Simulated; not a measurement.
# What PBE and PBE0 cost for AlPH3F3

AlPH3F3 has 8 atoms, and is taken here with a charge of +1 and with spin multiplicity 2. A run at the PBE0-D4/def2-TZVP level (185 basis functions) took 3.9 s, on 4 threads of an Arm Neoverse V2, building on an earlier run. Every run below took under ten seconds.

Neighbour distances: Al–P 2.50 Å, Al–F 1.66 Å, P–H 1.42 Å. Single points, run with an electronic-structure code. Settings: def2-TZVP (185 functions); unrestricted; no search from other starts; started from an earlier run. Each one ran with 4 threads of an Arm Neoverse V2.
- PBE-D4: 5.5 s; energy −884.51284 hartree
- r²SCAN-D4: 6.5 s; energy −884.91488 hartree
- PBE0-D4: 3.9 s; energy −884.54348 hartree

No ratio to PBE-D4 is drawn for r²SCAN-D4 or PBE0-D4, because of a start from an earlier run.

The PBE0-D4 run was launched with `dft run in.yaml --threads 4 --pin off --events-out ev --progress --plain --max-ram 3916MiB`.

Each time is the wall time of a single run on a host shared with other jobs, which makes it rough. The times of the program are those of a development build of December 2026. The results hold for the settings shown, and need not be converged.
